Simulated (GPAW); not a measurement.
# The cost of calculations on Ba4

The system is a slab of composition Ba4. A run at the r²SCAN-D4 level (4 atoms, 7×7×1 k mesh) took 5.9 min in GPAW, on 1 thread of an Intel Xeon 6975P-C (Granite Rapids). Every run below took under ten minutes.

Cell: 4 atoms, edges of 4.330, 4.330 and 25.607 Å, angles of 90°, 90° and 109.5°. Single points with forces, run with GPAW 26.7.0. Settings: plane waves to 450 eV with PAW; a 7×7×1 k mesh; no spin polarisation. Each run used 1 thread of an Intel Xeon 6975P-C (Granite Rapids).
- PBE: 2.8 min; no gap, largest force 0.071 eV/Å
- r²SCAN-D4: 5.9 min; no gap, largest force 0.080 eV/Å

No ratio is drawn from the two times, since the runs differ in settings.

The r²SCAN-D4 run was launched with `OMP_NUM_THREADS=1 python run.py`.

Each time is the wall time of a single run on a host shared with other jobs, which makes it rough. Results belong to these settings; their convergence is not shown here.
